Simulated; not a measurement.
Si2H2BrClF at 2 levels of theory: results, times and hardware

Si2H2BrClF has 7 atoms, and is taken here with a charge of +1 and with spin multiplicity 1. A run at the r²SCAN-D4/def2-SVP level (110 basis functions) finished in 1.8 s, on 2 threads of an Intel Xeon Platinum 8375C (Ice Lake).

Neighbour distances: Si–Br 2.38 to 2.61 Å, Si–Cl 1.95 Å, Si–F 1.60 Å, Si–H 1.44 to 1.49 Å. Single points, run with an electronic-structure code. Each one ran with 2 threads of an Intel Xeon Platinum 8375C (Ice Lake).

Method     Basis                     Energy (hartree)  HOMO–LUMO gap (eV)  Wall time  Notes
r²SCAN-D4  def2-SVP (110 functions)  −3713.32928       2.94                1.8 s      no search from other starts
HF         STO-3G (52 functions)     −3669.53674       –                   0.42 s

No ratio is drawn from the two times, since the runs differ in settings.

The r²SCAN-D4/def2-SVP run was launched with:
    dft run input.yaml --threads 2 --pin off --max-ram 4350MiB --events-out events.jsonl --progress --plain --runs-dir runs

Times are wall-clock times, each measured once on a shared host, where other jobs can slow it. The program was a development build of December 2026, and later builds may differ in speed. Unless noted, its times include a search for a lower state from other starts. Results belong to these settings; their convergence is not shown here.
